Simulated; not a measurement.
# How long does ωB97M-V take for CH6AlFSi?

CH6AlFSi has 10 atoms, and is taken here with a charge of −1 and with spin multiplicity 2. A run at the ωB97M-V/aug-cc-pVTZ level (330 basis functions) finished in 73 s, on 2 threads of an Arm Neoverse V1.

Neighbour distances include: Si–F 1.60 Å, Si–C 1.84 Å, Al–C 1.95 Å, Si–H 1.49 Å. Single points, run with an electronic-structure code. Settings: unrestricted. Each one ran with 2 threads of an Arm Neoverse V1.
- PBEsol-D4 (6-31++G**, 116 functions): 12 s; energy −671.56035 hartree
- ωB97M-V (aug-cc-pVTZ, 330 functions): 73 s; energy −673.52340 hartree

No cost ratio is given, since the runs differ in settings.

The ωB97M-V/aug-cc-pVTZ run was launched with `dft run in.yaml --threads 2 --pin off --events-out ev --progress --plain --max-ram 4352MiB`.

Each time is the wall time of a single run on a shared host, where other jobs can slow it. The program was a development build of December 2026, and later builds may differ in speed. Unless noted, its times include a search for a lower state from other starts. The results hold for the settings shown, and need not be converged.
